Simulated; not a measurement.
# Timings for SiNH3Cl2: PBE, CCSD(T) and more

SiNH3Cl2 has 7 atoms, and is taken here with a charge of +1 and with spin multiplicity 2. A run at the CCSD(T)/cc-pVDZ level (83 basis functions) finished in 60 s, on 1 thread of an Arm Neoverse V2. Every run below took under five minutes.

Neighbour distances: Si–Cl 2.04 to 2.06 Å, Si–N 1.69 Å, Si–H 1.47 Å, N–H 1.01 Å. Single points, computed with an electronic-structure code. Settings: cc-pVDZ (83 functions); unrestricted. Each run used 1 thread of an Arm Neoverse V2.

| Method | Energy (hartree) | Correlation energy (hartree) | Wall time | Notes |
| --- | --- | --- | --- | --- |
| PBE | −1265.62064 | – | 14 s |  |
| revPBE | −1265.96792 | – | 14 s |  |
| r²SCAN | −1266.09723 | – | 35 s |  |
| HF | −1263.92658 | – | 6.6 s |  |
| B3LYP | −1266.25260 | – | 20 s |  |
| PBE0 | −1265.71960 | – | 21 s |  |
| ωB97M-V | −1266.11159 | – | 3.1 min |  |
| B2PLYP | −1265.72562 | – | 16 s | 16 frozen orbitals |
| MP2 | −1264.41819 | −0.49162 | 9.6 s | 16 frozen orbitals |
| RPA@PBE | −1264.73340 | −0.88762 | 23 s | 16 frozen orbitals |
| CCSD(T) | −1264.48308 | −0.55651 | 60 s | 16 frozen orbitals |

No ratio to PBE is drawn for the higher levels, because of different settings or searches for a lower state. MP2 gives 88 % of the correlation energy of CCSD(T).

The CCSD(T) run was launched with `dft run molecule.yaml --threads 1 --pin off --max-ram 2610MiB --events-out events.jsonl --progress --plain --runs-dir runs`.

Each time is the wall time of a single run on a host shared with other jobs, which makes it rough. The times of the program are those of a development build of December 2026. Unless noted, its times include a search for a lower state from other starts. Results belong to these settings; their convergence is not shown here.
